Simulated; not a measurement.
The cost of calculations on Mg15CO16

The system is a supercell of composition Mg15CO16 with a charge of +1 per cell. A run at the HSE06 level (32 atoms, 1×1×1 shifted k mesh) took 25 s, on one NVIDIA H100 GPU and 2 threads of an AMD EPYC 7R13 (Zen 3), building on an earlier run. Every run below took under a minute.

Cell: 32 atoms, edges of 7.369 Å, angles of 109.5°, 9.63 Å³ per atom. Single points with forces, computed with an electronic-structure code. Settings: a 1×1×1 shifted k mesh; spin-polarised; total moment held. Hardware for each run: one NVIDIA H100 GPU and 2 threads of an AMD EPYC 7R13 (Zen 3).

Method  Basis                         Gap (eV)  Largest force (eV/Å)  Net moment (μB)  Wall time  Notes
PBE     PAW (an earlier set), 550 eV  2.07      0.031                 1.00             3.7 s
r²SCAN  PAW (an earlier set), 500 eV  3.30      0.147                 1.00             3.5 s
HSE06   PAW (an earlier set), 420 eV  4.13      0.577                 1.00             25 s       started from an earlier run; also populations, field gradients and analysis of states

No ratio to PBE is drawn for r²SCAN or HSE06, since the runs differ in settings.

Times are wall-clock times, each measured once on a shared host, where other jobs can slow it. Other jobs may have used the GPU too. The program was a development build of December 2026, and later builds may differ in speed. With spin, its times can include a search for a lower state. Gaps lie between the cell's highest filled and lowest empty level on the k mesh. The 1×1×1 mesh is coarse, and a denser one would cost more. The results hold for the settings shown, and need not be converged.
